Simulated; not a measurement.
# What LDA and CCSD(T) cost for CH4FGaS2

CH4FGaS2 (SMILES CS[S][GaH][F]) has 9 atoms, and is taken here as neutral and with spin multiplicity 1. A run at the CCSD(T)/def2-TZVPP level (250 basis functions) finished in 2.9 min, on 4 threads of an Arm Neoverse V2. Every run below took under five minutes.

Neighbour distances include: Ga–S 2.20 Å, Ga–F 1.76 Å, S–S 2.06 Å, C–S 1.80 Å. Single points, computed with an electronic-structure code. Each one ran with 4 threads of an Arm Neoverse V2.

| Method | Basis | Energy (hartree) | Correlation energy (hartree) | HOMO–LUMO gap (eV) | Dipole (D) | Wall time | Notes |
| --- | --- | --- | --- | --- | --- | --- | --- |
| LDA | def2-TZVPP (250 functions) | −2854.98024 | – | 3.10 | – | 1.2 s |  |
| revPBE-D4 | def2-TZVPP (250 functions) | −2861.45262 | – | 3.30 | – | 2.0 s |  |
| B97M-V | def2-TZVPP (250 functions) | −2861.15385 | – | 3.67 | – | 8.0 s |  |
| r²SCAN-D4 | def2-TZVPP (250 functions) | −2861.63404 | – | 3.67 | 1.23 | 4.8 s | also forces |
| BHLYP-D4 | def2-TZVPP (250 functions) | −2861.67734 | – | 7.00 | – | 3.5 s |  |
| HSE06-D4 | def2-TZVPP (250 functions) | −2861.07089 | – | 4.44 | – | 3.8 s |  |
| PBE0-D4 | def2-TZVPP (250 functions) | −2861.09281 | – | 5.20 | – | 3.4 s |  |
| PBE-QIDH | def2-TZVPP (250 functions) | −2860.55937 | – | – | – | 5.5 s | 21 frozen orbitals |
| MP2 | def2-QZVPP (463 functions) | −2859.49279 | −1.31471 | – | – | 20 s | 21 frozen orbitals |
| RPA@PBE | def2-TZVPP (250 functions) | −2859.62342 | −1.60223 | – | – | 4.7 s | 21 frozen orbitals |
| CCSD(T) | def2-TZVPP (250 functions) | −2859.18775 | −1.07944 | – | – | 2.9 min | 21 frozen orbitals |

With matching settings and hardware, PBE-QIDH/def2-TZVPP took about 4.4 times as long as LDA/def2-TZVPP, RPA@PBE/def2-TZVPP about 3.8 times and CCSD(T)/def2-TZVPP about 140 times. No ratio to LDA/def2-TZVPP is drawn for r²SCAN-D4/def2-TZVPP or MP2/def2-QZVPP, since the runs differ in settings.

The CCSD(T)/def2-TZVPP run was launched with `dft run in.yaml --threads 4 --pin off --events-out ev --progress --plain --max-ram 10444MiB`.

Each time is the wall time of a single run on a host shared with other jobs, which makes it rough. The times of the program are those of a development build of December 2026. Unless noted, its times include a search for a lower state from other starts. The results hold for the settings shown, and need not be converged.
